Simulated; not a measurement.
# ZnAl35N36 at 3 levels of theory: results, times and hardware

The system is a supercell of composition ZnAl35N36 with a charge of +1 per cell. A run at the HSE06 level (72 atoms, 1×1×1 shifted k mesh) needed 3.8 min, on 8 threads of an Arm Neoverse V2, building on an earlier run. Every run below took under five minutes.

Cell: 72 atoms, edges of 9.389, 9.389 and 10.035 Å, angles of 90°, 90° and 120°, 10.64 Å³ per atom. Single points with forces, run with an electronic-structure code. Settings: no spin polarisation. Each one ran with 8 threads of an Arm Neoverse V2.

| Method | Basis | k mesh | Gap (eV) | Largest force (eV/Å) | Wall time | Notes |
| --- | --- | --- | --- | --- | --- | --- |
| PBE | PAW (an earlier set), 420 eV | 2×2×2 shifted | 0.02 | 0.324 | 26 s | started from an earlier run; also populations and analysis of states |
| r²SCAN | PAW (an earlier set), 500 eV | 1×1×1 shifted | 0.05 | 0.090 | 17 s |  |
| HSE06 | PAW (an earlier set), 420 eV | 1×1×1 shifted | 0.43 | 0.329 | 3.8 min | started from an earlier run; also populations and analysis of states |

No ratio to PBE is drawn for r²SCAN or HSE06, since the runs differ in settings. At one k point in this cell, the results of HSE06 may be off.

The HSE06 run was launched with `dft run input.yaml --threads 8 --pin off --max-ram 19783MiB --backend cpu --events-out ev --progress --plain --runs-dir out`.

Times are wall-clock times, each measured once on a host shared with other jobs, which makes it rough. The program was a development build of December 2026, and later builds may differ in speed. Gaps lie between the cell's highest filled and lowest empty level on the k mesh. The 1×1×1 mesh is coarse, and a denser one would cost more. Results belong to these settings; their convergence is not shown here.
